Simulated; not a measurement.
# Timings for CH2AlBrF: r²SCAN, CCSD(T) and more

CH2AlBrF (SMILES F[CH2][Al+][Br]) has 6 atoms, and is taken here with a charge of +1 and with spin multiplicity 1. A run at the CCSD(T)/def2-TZVP level (159 basis functions) finished in 13 s, on 2 threads of an Intel Xeon 6975P-C (Granite Rapids). Every run below took under a minute.

Neighbour distances: Al–Br 2.17 Å, Al–C 2.00 Å, C–F 1.36 Å, C–H 1.10 Å. Single points, computed with an electronic-structure code. Each run used 2 threads of an Intel Xeon 6975P-C (Granite Rapids).

| Method | Basis | Energy (hartree) | Correlation energy (hartree) | HOMO–LUMO gap (eV) | Wall time | Notes |
| --- | --- | --- | --- | --- | --- | --- |
| PBE0 | def2-TZVPD (195 functions) | −2954.99772 | – | 6.50 | 3.3 s | also forces |
| CCSD(T) | def2-TZVP (159 functions) | −2953.42048 | −0.77851 | – | 13 s | 16 frozen orbitals |

No ratio is drawn from the two times, since the runs differ in settings.

Another geometry was used too. Neighbour distances: Al–Br 2.22 Å, Al–C 2.02 Å, C–F 1.37 Å, C–H 1.11 Å. Single point, run with an electronic-structure code. Settings: def2-SVP (88 functions); no search from other starts. r²SCAN-D4 took 0.66 s on 2 threads of an Intel Xeon 6975P-C (Granite Rapids). Result: energy −2954.88046 hartree, HOMO–LUMO gap 4.53 eV.

The CCSD(T)/def2-TZVP run was launched with `dft run input.yaml --threads 2 --pin off --max-ram 4350MiB --events-out events.jsonl --progress --plain --runs-dir runs`.

Times are wall-clock times, each measured once on a shared host, where other jobs can slow it. The program was a development build of December 2026, and later builds may differ in speed. Unless noted, its times include a search for a lower state from other starts. Results belong to these settings; their convergence is not shown here.
